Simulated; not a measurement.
# Timings for Si41H46: PBE, PBE0 and more

Si41H46 has 87 atoms, and is taken here with a charge of −1 and with spin multiplicity 2. A run at the PBE0-D4/def2-SVP level (968 basis functions) took 45 s, on one NVIDIA H100 GPU and 11 threads of an AMD EPYC 7R13 (Zen 3). Every run below took under a minute.

Neighbour distances: Si–Si 2.34 to 2.37 Å, Si–H 1.51 Å. Single points, run with an electronic-structure code. Settings: def2-SVP (968 functions); unrestricted; no search from other starts; density fitting. Each one ran with one NVIDIA H100 GPU and 11 threads of an AMD EPYC 7R13 (Zen 3).

| Method | Energy (hartree) | Wall time | Notes |
| --- | --- | --- | --- |
| PBE-D4 | −11888.02941 | 16 s | started from an earlier run |
| BHLYP-D4 | −11894.09831 | 53 s | started from an earlier run |
| PBE0-D4 | −11889.22530 | 45 s |  |

No ratio to PBE-D4 is drawn for BHLYP-D4 or PBE0-D4, because of different settings or a start from an earlier run.

The PBE0-D4 run was launched with `dft run in.yaml --threads 11 --pin off --events-out ev --progress --plain --max-ram 174080MiB --backend cuda --devices 0, --max-vram 75GiB`.

Each time is the wall time of a single run on a host shared with other jobs, which makes it rough. The program was a development build of December 2026, and later builds may differ in speed. Results belong to these settings; their convergence is not shown here.
